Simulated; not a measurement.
Timings for Sn2GeSe3: PBE, HSE06 and more

The system is a crystal of composition Sn2GeSe3. A run at the HSE06 level (6 atoms, 6×6×2 k mesh) finished in 17 min, on 1 thread of an AMD EPYC 9R45 (Zen 5).

Cell: 6 atoms, space group P-3m1, edges of 4.188, 4.188 and 10.299 Å, angles of 90°, 90° and 120°, 26.07 Å³ per atom. Single points, run with an electronic-structure code. Settings: no spin polarisation. Hardware for each run: 1 thread of an AMD EPYC 9R45 (Zen 5).

Method  Basis        k mesh   Gap (eV)  Pressure (GPa)  Largest force (eV/Å)  Wall time  Notes
PBE     PAW, 420 eV  12×12×4  0.35      0.0             0.006                 70 s       also forces, stress, bands on a path, DOS, Bader charges, populations and fields on a grid
r²SCAN  PAW, 500 eV  12×12×4  0.23      –               –                     20 s       started from an earlier run; also analysis of states
HSE06   PAW, 420 eV  6×6×2    0.14      −1.6            0.012                 17 min     also forces, stress, bands on a path, DOS, populations and fields on a grid

No ratio to PBE is drawn for r²SCAN or HSE06, since the runs differ in settings.

The HSE06 run was launched with:
    dft run input.yaml --threads 1 --pin off --max-ram 2560MiB --backend cpu --events-out ev --progress --plain --runs-dir out

Each time is the wall time of a single run on a shared host, where other jobs can slow it. The program was a development build of December 2026, and later builds may differ in speed. Gaps are read on the k mesh, which can miss the band edges. The results hold for the settings shown, and need not be converged.
